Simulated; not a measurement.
# SnO2: results and run times by method

The system is a periodic cell of composition SnO2. A run at the PBE0 level (72 atoms, 1×1×1 shifted k mesh) needed 30 s, on one NVIDIA GB300 GPU and 8 threads of an Arm Neoverse V2.

Cell: 72 atoms, space group P1, edges of 9.385, 9.385 and 9.636 Å, angles of 90°, 11.79 Å³ per atom. Single points with forces, populations and analysis of states, run with an electronic-structure code. Settings: plane waves to 420 eV with PAW; a 1×1×1 shifted k mesh; no spin polarisation; symmetry off. Each run used one NVIDIA GB300 GPU and 8 threads of an Arm Neoverse V2.

| Method | Gap (eV) | Largest force (eV/Å) | Wall time | Notes |
| --- | --- | --- | --- | --- |
| PBEsol | 1.90 | 7.455 | 3.7 s | also stress |
| PBE0 | 4.33 | 7.649 | 30 s |  |

No cost ratio is given, since the runs differ in settings. From PBEsol to PBE0 the gap goes from 1.90 to 4.33 eV. The forces show that the atoms are well away from equilibrium.

Times are wall-clock times, each measured once on a shared host, where other jobs can slow it. Other jobs may have used the GPU too. The program was a development build of December 2026, and later builds may differ in speed. Gaps are read on the k mesh, which can miss the band edges. Results belong to these settings; their convergence is not shown here.
